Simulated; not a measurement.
# Fe2Ga: results and run times by method

The system is a crystal of composition Fe2Ga. A relaxation of cell and atoms at the r²SCAN level (3 atoms, 18×18×8 k mesh) needed 5.8 min, on 1 thread of a virtual AMD Turin (Zen 5). Every run below took under ten minutes.

Starting cell: 3 atoms, space group P-3m1, edges of 2.653, 2.653 and 6.339 Å, angles of 90°, 90° and 120°, 12.88 Å³ per atom. Relaxations of cell and atoms, computed with an electronic-structure code. Further output: populations. Settings: an 18×18×8 k mesh; spin-polarised.
- PBE (plane waves to 420 eV with PAW): 83 s on 1 thread of an Intel Xeon 6975P-C (Granite Rapids); relaxed volume 12.90 Å³/atom, no gap, net moment 4.81 μB
- r²SCAN (plane waves to 500 eV with PAW): 5.8 min on 1 thread of a virtual AMD Turin (Zen 5); relaxed volume 12.93 Å³/atom, no gap, net moment 5.33 μB

No cost ratio is given, since the runs differ in hardware and settings.

The r²SCAN run was launched with `dft run input.yaml --threads 1 --pin off --max-ram 3072MiB --backend cpu --events-out ev --progress --plain --runs-dir out`.

Times are wall-clock times, each measured once on a host shared with other jobs, which makes it rough. The times of the program are those of a development build of December 2026. With spin, its times can include a search for a lower state. Some runs may not have reached the lowest state. The results hold for the settings shown, and need not be converged.
